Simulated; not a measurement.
# Timings for CH8FNSi2: PBE, CCSD(T) and more

CH8FNSi2 (SMILES NC(F)([SiH3])[SiH3]) has 13 atoms, and is taken here as neutral and with spin multiplicity 1. A run at the CCSD(T)/def2-TZVPP level (289 basis functions) took 1.9 min, on 4 threads of an Intel Xeon Platinum 8559C (Emerald Rapids).

Neighbour distances include: Si–C 1.90 Å, C–F 1.45 Å, C–N 1.40 Å, Si–H 1.48 to 1.49 Å. Single points, computed with an electronic-structure code. Each run used 4 threads of an Intel Xeon Platinum 8559C (Emerald Rapids).

| Method | Basis | Energy (hartree) | Correlation energy (hartree) | HOMO–LUMO gap (eV) | Dipole (D) | Wall time | Notes |
| --- | --- | --- | --- | --- | --- | --- | --- |
| PBE-D4 | def2-TZVPP (289 functions) | −776.06413 | – | 5.99 | 1.30 | 1.9 s | also forces |
| r²SCAN-D4 | def2-TZVPP (289 functions) | −776.42952 | – | 6.68 | 1.30 | 2.9 s | also forces |
| PBE0-D4 | def2-TZVPP (289 functions) | −776.13089 | – | 8.22 | – | 2.4 s |  |
| ωB97M-V | def2-TZVPP (289 functions) | −776.45773 | – | 12.08 | 1.27 | 8.0 s | also forces |
| ωB97X-V | def2-TZVPP (289 functions) | −776.42847 | – | 12.54 | – | 5.5 s |  |
| B2PLYP | def2-TZVPP (289 functions) | −776.19789 | – | – | – | 4.4 s | 13 frozen orbitals |
| MP2 | def2-QZVPP (551 functions) | −775.34598 | −0.96040 | – | – | 23 s | 13 frozen orbitals |
| CCSD(T) | def2-TZVPP (289 functions) | −775.33908 | −0.98037 | – | – | 1.9 min | 13 frozen orbitals |

On like hardware and at like settings, r²SCAN-D4/def2-TZVPP took about 1.5 times as long as PBE-D4/def2-TZVPP, and ωB97M-V/def2-TZVPP about 4.3 times. No ratio to PBE-D4/def2-TZVPP is drawn for the other higher levels, since the runs differ in settings.

The CCSD(T)/def2-TZVPP run was launched with `dft run in.yaml --threads 4 --pin off --events-out ev --progress --plain --max-ram 10444MiB`.

Each time is the wall time of a single run on a shared host, where other jobs can slow it. The times of the program are those of a development build of December 2026. Unless noted, its times include a search for a lower state from other starts. The results hold for the settings shown, and need not be converged.
